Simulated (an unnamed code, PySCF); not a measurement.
# How long does CCSD(T) take for GaN3H6?

GaN3H6 has 10 atoms, and is taken here as neutral and with spin multiplicity 1. A run at the CCSD(T)/def2-TZVPP level (225 basis functions) finished in 3.7 min in the unnamed code, on 4 threads of an Arm Neoverse V2, building on an earlier run. Every run below took under five minutes.

Neighbour distances: Ga–N 1.82 Å, N–H 1.01 Å. Single points, run with the unnamed code. Settings: no search from other starts; started from an earlier run. Each run used 4 threads of an Arm Neoverse V2.

| Method | Basis | Energy (hartree) | Correlation energy (hartree) | HOMO–LUMO gap (eV) | Dipole (D) | Wall time | Notes |
| --- | --- | --- | --- | --- | --- | --- | --- |
| LDA | def2-TZVP (177 functions) | −2088.45569 | – | 4.60 | – | 0.75 s |  |
| PBE-D4 | def2-TZVP (177 functions) | −2092.36431 | – | 4.57 | – | 1.4 s |  |
| B97M-V | def2-TZVP (177 functions) | −2092.44961 | – | 5.03 | – | 4.9 s |  |
| r²SCAN-D4 | def2-TZVP (177 functions) | −2092.75362 | – | 5.39 | 1.38 | 3.0 s | also forces |
| HF | def2-TZVP (177 functions) | −2090.22503 | – | 13.09 | – | 1.1 s |  |
| PBE0-D4 | def2-TZVP (177 functions) | −2092.41392 | – | 6.86 | – | 2.2 s |  |
| r²SCAN0-D4 | def2-TZVP (177 functions) | −2092.70553 | – | 7.42 | – | 3.4 s |  |
| ωB97M-V | def2-TZVP (177 functions) | −2092.68193 | – | 10.78 | – | 6.0 s |  |
| B2PLYP | def2-TZVP (177 functions) | −2092.35694 | – | – | – | 3.2 s | 12 frozen orbitals |
| MP2 | def2-TZVP (177 functions) | −2091.08692 | −0.86187 | – | – | 2.0 s | 12 frozen orbitals |
| RPA@PBE | def2-TZVP (177 functions) | −2091.50231 | −1.33542 | – | – | 2.6 s | 12 frozen orbitals |
| CCSD(T) | def2-TZVPP (225 functions) | −2091.16120 | −0.93037 | – | – | 3.7 min | 12 frozen orbitals |

No ratio to PBE-D4/def2-TZVP is drawn for the higher levels, because of different settings or a start from an earlier run.

Neighbour distances: Ga–N 1.82 Å, N–H 1.01 Å. Single points, computed with PySCF 2.14.0. Settings: def2-TZVPP (225 functions); density fitting. Hardware for each run: 2 threads of an Intel Xeon Platinum 8488C (Sapphire Rapids).

| Method | Energy (hartree) | HOMO–LUMO gap (eV) | Dipole (D) | Notes |
| --- | --- | --- | --- | --- |
| PBE-D4 | −2092.37059 | 4.61 | 1.71 |  |
| r²SCAN-D4 | −2092.76007 | 5.41 | 1.76 |  |
| B3LYP-D4 | −2092.92716 | 6.29 | 1.82 |  |
| PBE-QIDH | −2091.98451 | – | – | 17 frozen orbitals |

The CCSD(T)/def2-TZVPP run was launched with `dft run in.yaml --threads 4 --pin off --events-out ev --progress --plain --max-ram 3916MiB`.

Times are wall-clock times, each measured once on a host shared with other jobs, which makes it rough. The times of the unnamed code are those of a development build of December 2026. The results hold for the settings shown, and need not be converged.
